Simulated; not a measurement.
# What r²SCAN and CCSD(T) cost for SiSbNS

SiSbNS (SMILES [Si]=[N][Sb]=[S]) has 4 atoms, and is taken here as neutral and with spin multiplicity 1. A run at the CCSD(T)/def2-TZVPP level (165 basis functions) finished in 98 s, on 1 thread of an Arm Neoverse V1. Every run below took under five minutes.

Neighbour distances: Sb–S 2.25 Å, Sb–N 2.03 Å, Si–N 1.59 Å. Single points, run with an electronic-structure code. Settings: core potential. Each run used 1 thread of an Arm Neoverse V1.

| Method | Basis | Energy (hartree) | Correlation energy (hartree) | HOMO–LUMO gap (eV) | Dipole (D) | Wall time | Notes |
| --- | --- | --- | --- | --- | --- | --- | --- |
| PBE0 | def2-TZVPD (182 functions) | −982.42674 | – | 3.31 | 3.79 | 11 s | also forces |
| CCSD(T) | def2-TZVPP (165 functions) | −981.06874 | −0.85077 | – | – | 98 s | 15 frozen orbitals |

No ratio is drawn from the two times, since the runs differ in settings.

Another geometry was used too. Neighbour distances: Sb–S 2.26 Å, Sb–N 1.97 Å, Si–N 1.61 Å. Single point, run with an electronic-structure code. Settings: def2-SVP (76 functions); no search from other starts; core potential. r²SCAN-D4 took 2.5 s on 1 thread of an Arm Neoverse V1. Result: energy −982.43095 hartree, HOMO–LUMO gap 1.60 eV.

The CCSD(T)/def2-TZVPP run was launched with `dft run input.yaml --threads 1 --pin off --max-ram 2610MiB --events-out events.jsonl --progress --plain --runs-dir runs`.

Times are wall-clock times, each measured once on a shared host, where other jobs can slow it. The times of the program are those of a development build of December 2026. Unless noted, its times include a search for a lower state from other starts. Results belong to these settings; their convergence is not shown here.
